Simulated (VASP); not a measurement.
# BaGa2H2 at 2 levels of theory: results, times and hardware

The system is a slab of composition BaGa2H2. A run at the r²SCAN level (5 atoms, 4×3×1 shifted k mesh) finished in 7.1 min in VASP, with 1 MPI rank on an Intel Xeon.

Cell: 5 atoms, edges of 4.364, 6.409 and 19.348 Å, angles of 90°, 90° and 108.6°. Single point with forces and stress, computed with VASP 6.6.1. Settings: plane waves to 440 eV with PAW (Ba_sv, Ga_d, H); a 4×3×1 shifted k mesh; no spin polarisation. r²SCAN took 7.1 min with 1 MPI rank on an Intel Xeon. Result: gap 0.45 eV, largest force 2.166 eV/Å.

The forces show that the atoms are well away from equilibrium. The time of r²SCAN includes a first step with PBE, which took 2.0 min.

Another structure of this composition: 5 atoms, edges of 5.102, 4.598 and 14.128 Å, angles of 90°, 90° and 92°. Single point with forces and stress, run with VASP 6.6.1. Settings: plane waves to 400 eV with PAW (Ba_sv, Ga_d, H); a 3×3×1 k mesh; no spin polarisation. PBE took 46 s with 1 MPI rank on an AMD EPYC (Zen 5). Result: gap 0.07 eV, largest force 1.074 eV/Å.

The forces show that the atoms are well away from equilibrium.

Each step of the r²SCAN run was launched with `mpirun -np 1 vasp_std > vasp.out`.

Each time is the wall time of a single run on a shared host, where other jobs can slow it. Gaps lie between the cell's highest filled and lowest empty level on the k mesh. The results hold for the settings shown, and need not be converged.
